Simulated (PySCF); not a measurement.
How long does TPSSh take for TmCl2?

TmCl2 has 3 atoms, and is taken here with a charge of +1 and with spin multiplicity 1. A run at the TPSSh level (69 basis functions) finished in 2.5 s in PySCF, on 2 threads of an Arm Neoverse V1, building on an earlier run. Every run below took under ten seconds.

Neighbour distances: Tm–Cl 2.34 Å. Single points with forces, run with PySCF 2.14.0. Settings: Tm lcecp-1-SVP with ECP58, Cl def2-SVP (69 functions); density fitting; 12 f electrons in the core, outside the multiplicity; started from an earlier run. Each one ran with 2 threads of an Arm Neoverse V1.

Method  Energy (hartree)  HOMO–LUMO gap (eV)  Wall time
M06-L   −958.85076        4.73                2.7 s
TPSSh   −958.85681        4.68                2.5 s

No ratio is drawn from the two times, because of a start from an earlier run.

The TPSSh run was launched with:
    OMP_NUM_THREADS=2 python run.py

Each time is the wall time of a single run on a shared host, where other jobs can slow it. The results hold for the settings shown, and need not be converged.
